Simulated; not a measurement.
# Timings for CHBF2O: r²SCANh and PBE-QIDH

CHBF2O has 6 atoms, and is taken here with a charge of +1 and with spin multiplicity 2. A run at the PBE-QIDH/def2-mTZVPP level (115 basis functions) took 1.1 s, on 2 threads of an AMD EPYC 9R45 (Zen 5). Every run below took under ten seconds.

Neighbour distances: C–O 1.20 Å, B–F 1.31 Å, B–C 1.61 Å, C–H 1.11 Å. Single points, run with an electronic-structure code. Settings: unrestricted. Each run used 2 threads of an AMD EPYC 9R45 (Zen 5).
- r²SCANh (def2-SVP, 75 functions; also forces): 1.4 s; energy −337.73695 hartree
- PBE-QIDH (def2-mTZVPP, 115 functions; 5 frozen orbitals; density fitting): 1.1 s; energy −337.85960 hartree

No cost ratio is given, since the runs differ in settings.

The PBE-QIDH/def2-mTZVPP run was launched with `dft run in.yaml --threads 2 --pin off --events-out ev --progress --plain --max-ram 4352MiB`.

Each time is the wall time of a single run on a host shared with other jobs, which makes it rough. The times of the program are those of a development build of December 2026. Unless noted, its times include a search for a lower state from other starts. Results belong to these settings; their convergence is not shown here.
